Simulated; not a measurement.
# How long does PBE-QIDH take for CH6NPS?

CH6NPS has 10 atoms, and is taken here with a charge of +1 and with spin multiplicity 2. A run at the PBE-QIDH/6-31G level (56 basis functions) finished in 8.5 s, on 2 threads of an Arm Neoverse V1. Every run below took under ten seconds.

Neighbour distances include: P–S 2.10 Å, C–S 1.86 Å, C–N 1.42 Å, P–H 1.42 Å. Single points with forces, computed with an electronic-structure code. Settings: unrestricted. Each run used 2 threads of an Arm Neoverse V1.

| Method | Basis | Energy (hartree) | Wall time | Notes |
| --- | --- | --- | --- | --- |
| revPBE0 | 6-31G* (76 functions) | −835.48326 | 5.5 s |  |
| PBE-QIDH | 6-31G (56 functions) | −834.79612 | 8.5 s | 12 frozen orbitals |

No ratio is drawn from the two times, since the runs differ in settings.

The PBE-QIDH/6-31G run was launched with `dft run in.yaml --threads 2 --pin off --events-out ev --progress --plain --max-ram 4352MiB`.

Each time is the wall time of a single run on a host shared with other jobs, which makes it rough. The program was a development build of December 2026, and later builds may differ in speed. Unless noted, its times include a search for a lower state from other starts. The results hold for the settings shown, and need not be converged.
